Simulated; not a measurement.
BGeH4O2Cl at 11 levels of theory: results, times and hardware

BGeH4O2Cl (SMILES [OH][GeH2][B](O)Cl) has 9 atoms, and is taken here as neutral and with spin multiplicity 1. A run at the CCSD(T)/def2-TZVPP level (239 basis functions) took 2.2 min, on 4 threads of an Intel Xeon Platinum 8259CL (Cascade Lake).

Neighbour distances include: Ge–O 1.79 Å, B–Ge 2.08 Å, B–Cl 1.78 Å, B–O 1.34 Å. Single points, run with an electronic-structure code. Each one ran with 4 threads of an Intel Xeon Platinum 8259CL (Cascade Lake).

Method        Basis                       Energy (hartree)  Correlation energy (hartree)  HOMO–LUMO gap (eV)  Dipole (D)  Wall time  Notes
BLYP-D4       def2-TZVPP (239 functions)  −2715.13930       –                             4.52                –           2.0 s
revPBE-D4     def2-TZVPP (239 functions)  −2714.82708       –                             4.50                –           1.8 s
B97M-V        def2-TZVPP (239 functions)  −2714.57158       –                             5.19                –           6.0 s
r²SCAN-D4     def2-TZVPP (239 functions)  −2714.98536       –                             5.05                3.00        4.0 s      also forces
CAM-B3LYP-D4  def2-TZVPP (239 functions)  −2715.18947       –                             9.44                –           3.9 s
HSE06-D4      def2-TZVPP (239 functions)  −2714.49250       –                             6.11                –           3.9 s
PBE0-D4       def2-TZVPP (239 functions)  −2714.50853       –                             6.89                –           3.1 s
B2PLYP        def2-TZVPP (239 functions)  −2714.49278       –                             –                   –           5.5 s      17 frozen orbitals
MP2           def2-QZVPP (450 functions)  −2713.22837       −1.35322                      –                   –           22 s       17 frozen orbitals
RPA@PBE       def2-TZVPP (239 functions)  −2713.34702       −1.61092                      –                   –           4.6 s      17 frozen orbitals
CCSD(T)       def2-TZVPP (239 functions)  −2712.90630       −1.09414                      –                   –           2.2 min    17 frozen orbitals

With matching settings and hardware, B2PLYP/def2-TZVPP took about 2.8 times as long as BLYP-D4/def2-TZVPP, RPA@PBE/def2-TZVPP about 2.3 times and CCSD(T)/def2-TZVPP about 67 times. No ratio to BLYP-D4/def2-TZVPP is drawn for r²SCAN-D4/def2-TZVPP or MP2/def2-QZVPP, since the runs differ in settings.

The CCSD(T)/def2-TZVPP run was launched with:
    dft run in.yaml --threads 4 --pin off --events-out ev --progress --plain --max-ram 10444MiB

Each time is the wall time of a single run on a shared host, where other jobs can slow it. The times of the program are those of a development build of December 2026. Unless noted, its times include a search for a lower state from other starts. The results hold for the settings shown, and need not be converged.
